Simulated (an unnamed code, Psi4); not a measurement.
# C3HP: results and run times by method

C3HP (SMILES C#CC#P) has 5 atoms, and is taken here as neutral and with spin multiplicity 1. A geometry optimisation at the MP2/def2-TZVPP level (149 basis functions) took 52 s in the unnamed code, on 2 threads of an Intel Xeon at 2.5 GHz (Skylake/Cascade Lake).

Neighbour distances at the start: C–P 1.58 Å, C–C 1.24 to 1.36 Å, C–H 1.08 Å. Geometry optimisations, run with the unnamed code.

| Method | Basis | Energy (hartree) | Dipole (D) | Wall time | Hardware | Notes |
| --- | --- | --- | --- | --- | --- | --- |
| LDA | def2-SVP (65 functions) | −453.64625 | 1.04 | 5.5 s | 2 threads, Intel Xeon at 2.5 GHz (Skylake/Cascade Lake) |  |
| r²SCAN-D4 | def2-TZVPP (149 functions) | −456.11561 | 1.07 | 17 s | 4 threads, Intel Xeon at 2.5 GHz (Skylake/Cascade Lake) |  |
| HF | 6-31G* (66 functions) | −454.79026 | 1.08 | 8.2 s | 2 threads, Intel Xeon at 2.5 GHz (Skylake/Cascade Lake) |  |
| B3LYP-D4 | def2-TZVPP (149 functions) | −456.23865 | 0.82 | 17 s | 4 threads, Intel Xeon at 2.5 GHz (Skylake/Cascade Lake) |  |
| PBE0-D4 | def2-TZVPP (149 functions) | −455.93534 | 0.87 | 25 s | 2 threads, Intel Xeon at 2.5 GHz (Skylake/Cascade Lake) |  |
| B2PLYP | def2-TZVPP (149 functions) | −455.99600 | – | 64 s | 4 threads, Intel Xeon at 2.5 GHz (Skylake/Cascade Lake) | 8 frozen orbitals |

No ratio to LDA/def2-SVP is drawn for the higher levels, since the runs differ in hardware or settings.

Neighbour distances at the start: C–P 1.54 Å, C–C 1.21 to 1.36 Å, C–H 1.06 Å. Geometry optimisations, run with the unnamed code.

| Method | Basis | Energy (hartree) | Correlation energy (hartree) | Wall time | Hardware | Notes |
| --- | --- | --- | --- | --- | --- | --- |
| MP2 | def2-TZVPP (149 functions) | −455.45051 | −0.59690 | 52 s | 2 threads, Intel Xeon at 2.5 GHz (Skylake/Cascade Lake) | 8 frozen orbitals |
| CCSD(T) | cc-pV(T+d)Z | −455.50137 | −0.64337 | 7.9 min | 4 threads, Intel Xeon at 2.5 GHz (Skylake/Cascade Lake) | 8 frozen orbitals |

No cost ratio is given, since the runs differ in hardware and settings.

Another geometry was used too. Neighbour distances: C–P 1.56 Å, C–C 1.21 to 1.34 Å, C–H 1.05 Å. Single points, computed with Psi4 1.11.

| Method | Basis | Energy (hartree) | Correlation energy (hartree) | HOMO–LUMO gap (eV) | Dipole (D) | Notes |
| --- | --- | --- | --- | --- | --- | --- |
| PBE0 | def2-TZVP (136 functions) | −455.93089 | – | 5.12 | 0.91 | also forces |
| B2PLYP | 6-311+G** (102 functions) | −455.95306 | – | – | – | 8 frozen orbitals; density fitting for correlation |
| MP2 | 6-31G** (65 functions) | −455.27747 | −0.49086 | – | – | 8 frozen orbitals |

No ratio to PBE0/def2-TZVP is drawn for B2PLYP/6-311+G** or MP2/6-31G**, since the runs differ in hardware or settings.

The MP2/def2-TZVPP run was launched with `dft run input.yaml --threads 2 --pin off --max-ram 5120MiB --backend cpu --events-out ev --progress --plain --runs-dir out`.

Each time is the wall time of a single run on a host shared with other jobs, which makes it rough. The times of the unnamed code are those of a development build of December 2026. Unless noted, its times include a search for a lower state from other starts. Results belong to these settings; their convergence is not shown here.
